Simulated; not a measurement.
What HF and r²SCAN cost for C4H8BNSi

C4H8BNSi (SMILES NC1=C([SiH3])C=CB1) has 15 atoms, and is taken here as neutral and with spin multiplicity 1. A run at the r²SCAN-D4/def2-SVP level (142 basis functions) finished in 1.8 s, on 2 threads of an Intel Xeon 6975P-C (Granite Rapids). Every run below took under ten seconds.

Neighbour distances include: Si–C 1.86 Å, C–N 1.35 Å, C–C 1.36 to 1.46 Å, B–C 1.52 to 1.62 Å. Single points, run with an electronic-structure code. Hardware for each run: 2 threads of an Intel Xeon 6975P-C (Granite Rapids).

Method     Basis                     Energy (hartree)  HOMO–LUMO gap (eV)  Wall time  Notes
r²SCAN-D4  def2-SVP (142 functions)  −525.84326        1.23                1.8 s      no search from other starts
HF         STO-3G (47 functions)     −517.91648        –                   0.22 s

No ratio is drawn from the two times, since the runs differ in settings.

The r²SCAN-D4/def2-SVP run was launched with:
    dft run input.yaml --threads 2 --pin off --max-ram 5220MiB --events-out events.jsonl --progress --plain --runs-dir runs

Times are wall-clock times, each measured once on a shared host, where other jobs can slow it. The times of the program are those of a development build of December 2026. Unless noted, its times include a search for a lower state from other starts. The results hold for the settings shown, and need not be converged.
